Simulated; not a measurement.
Timings for B2NH2: PBE, CCSD(T) and more

B2NH2 has 5 atoms, and is taken here with a charge of −1 and with spin multiplicity 1. A run at the CCSD(T)/def2-TZVPPD level (145 basis functions) finished in 12 s, on 2 threads of an Arm Neoverse V2. Every run below took under a minute.

Neighbour distances: B–N 1.32 Å, B–B 1.60 Å, N–H 1.01 Å, B–H 1.20 Å. Single points, computed with an electronic-structure code. Settings: def2-TZVPPD (145 functions). Hardware for each run: 2 threads of an Arm Neoverse V2.

Method     Energy (hartree)  Correlation energy (hartree)  HOMO–LUMO gap (eV)  Wall time  Notes
PBE-D4     −105.48176        –                             –                   1.2 s
r²SCAN-D4  −105.55899        –                             –                   2.6 s
B3LYP-D4   −105.64739        –                             –                   1.4 s
PBE0-D4    −105.48697        –                             2.22                1.1 s
ωB97M-V    −105.58179        –                             –                   11 s
CCSD(T)    −105.37920        −0.44971                      –                   12 s       3 frozen orbitals

With matching settings and hardware, r²SCAN-D4 took about 2.1 times as long as PBE-D4, ωB97M-V about 8.4 times and CCSD(T) about 9.2 times. The highest filled level lies above zero in at least one run, where the extra charge is then held only by the finite basis.

The CCSD(T) run was launched with:
    dft run in.yaml --threads 2 --pin off --events-out ev --progress --plain --max-ram 4352MiB

Times are wall-clock times, each measured once on a shared host, where other jobs can slow it. The times of the program are those of a development build of December 2026. Unless noted, its times include a search for a lower state from other starts. The results hold for the settings shown, and need not be converged.
